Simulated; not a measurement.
The cost of calculations on C5H6F2Se

C5H6F2Se (SMILES FC1=C[Se]CCC1F) has 14 atoms, and is taken here as neutral and with spin multiplicity 1. A run at the CCSD(T)/def2-SVP level (160 basis functions) finished in 47 s, on 4 threads of an Intel Xeon Platinum 8488C (Sapphire Rapids).

Neighbour distances: C–Se 1.88 to 1.96 Å, C–F 1.35 to 1.40 Å, C–C 1.34 to 1.52 Å, C–H 1.09 to 1.11 Å. Single points, computed with an electronic-structure code. Hardware for each run: 4 threads of an Intel Xeon Platinum 8488C (Sapphire Rapids).

Method   Basis                       Energy (hartree)  Correlation energy (hartree)  Wall time  Notes
MP2      def2-TZVPP (349 functions)  −2793.26297       −1.58373                      14 s       16 frozen orbitals
CCSD(T)  def2-SVP (160 functions)    −2792.27631       −1.36030                      47 s       16 frozen orbitals

No ratio is drawn from the two times, since the runs differ in settings.

Another geometry was used too. Neighbour distances: C–Se 1.87 to 1.97 Å, C–F 1.36 to 1.39 Å, C–C 1.33 to 1.53 Å, C–H 1.08 to 1.10 Å. Single point, run with an electronic-structure code. Settings: def2-SVP (160 functions); no search from other starts. r²SCAN-D4 took 1.8 s on 4 threads of an Intel Xeon Platinum 8488C (Sapphire Rapids). Result: energy −2794.56358 hartree.

The CCSD(T)/def2-SVP run was launched with:
    dft run input.yaml --threads 4 --pin off --max-ram 7830MiB --events-out events.jsonl --progress --plain --runs-dir runs

Each time is the wall time of a single run on a shared host, where other jobs can slow it. The times of the program are those of a development build of December 2026. Unless noted, its times include a search for a lower state from other starts. Results belong to these settings; their convergence is not shown here.
